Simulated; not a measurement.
# The cost of calculations on Si32C31O

The system is a supercell of composition Si32C31O with a charge of +2 per cell. A run at the HSE06 level (64 atoms, 1×1×1 shifted k mesh) finished in 97 s, on 7 threads of an Arm Neoverse V2.

Cell: 64 atoms, edges of 8.714 Å, angles of 90°, 10.34 Å³ per atom. Single points with forces, populations and analysis of states, run with an electronic-structure code. Settings: a 1×1×1 shifted k mesh; no spin polarisation; symmetry off.
- PBE (plane waves to 420 eV with PAW): 5.8 s on one NVIDIA H100 GPU and 2 threads of an AMD EPYC 7R13 (Zen 3); gap 2.03 eV, largest force 0.074 eV/Å
- r²SCAN (plane waves to 500 eV with PAW): 12 s on one NVIDIA H100 GPU and 2 threads of an AMD EPYC 7R13 (Zen 3); gap 2.42 eV, largest force 0.063 eV/Å
- HSE06 (plane waves to 420 eV with PAW): 97 s on 7 threads of an Arm Neoverse V2; gap 3.00 eV, largest force 0.058 eV/Å

No ratio to PBE is drawn for r²SCAN or HSE06, since the runs differ in hardware or settings. The gap is 0.97 eV wider with HSE06 than with PBE.

The r²SCAN run was launched with `dft run in.yaml --threads 2 --pin off --max-ram 30400MiB --runs-dir r --events-out ev --progress --plain --backend cuda --devices 0, --max-vram 18GiB`.

Times are wall-clock times, each measured once on a host shared with other jobs, which makes it rough. Other jobs may have used the GPU too. The program was a development build of December 2026, and later builds may differ in speed. Gaps lie between the cell's highest filled and lowest empty level on the k mesh. The 1×1×1 mesh is coarse, and a denser one would cost more. The results hold for the settings shown, and need not be converged.
